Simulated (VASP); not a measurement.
# Timings for Be3Ga7: revPBE and r²SCAN

The system is a crystal of composition Be3Ga7. A run at the r²SCAN level (10 atoms, 6×6×6 k mesh) needed 25 min in VASP, with 1 MPI rank on an AMD EPYC (Zen 5).

Cell: 10 atoms, space group Cmmm, edges of 3.732, 10.805 and 3.804 Å, angles of 90°, 90° and 80.1°, 15.11 Å³ per atom. Single points with forces, stress and fields on a grid, computed with VASP 6.6.1. Settings: no spin polarisation. Each run used 1 MPI rank on an AMD EPYC (Zen 5).
- revPBE (plane waves to 600 eV with PAW (Be, Ga_d); 8×8×8 mesh): 14 min; no gap, pressure 4.2 GPa, largest force 1.024 eV/Å
- r²SCAN (plane waves to 660 eV with PAW (Be, Ga_d); 6×6×6 mesh): 25 min; no gap, pressure −0.3 GPa, largest force 0.899 eV/Å

No cost ratio is given, since the runs differ in settings. The forces show that the atoms are well away from equilibrium. The time of r²SCAN includes a first step with PBE, which took 6.7 min.

Each step of the r²SCAN run was launched with `mpirun -np 1 vasp_std > vasp.out`.

Times are wall-clock times, each measured once on a shared host, where other jobs can slow it. Results belong to these settings; their convergence is not shown here.
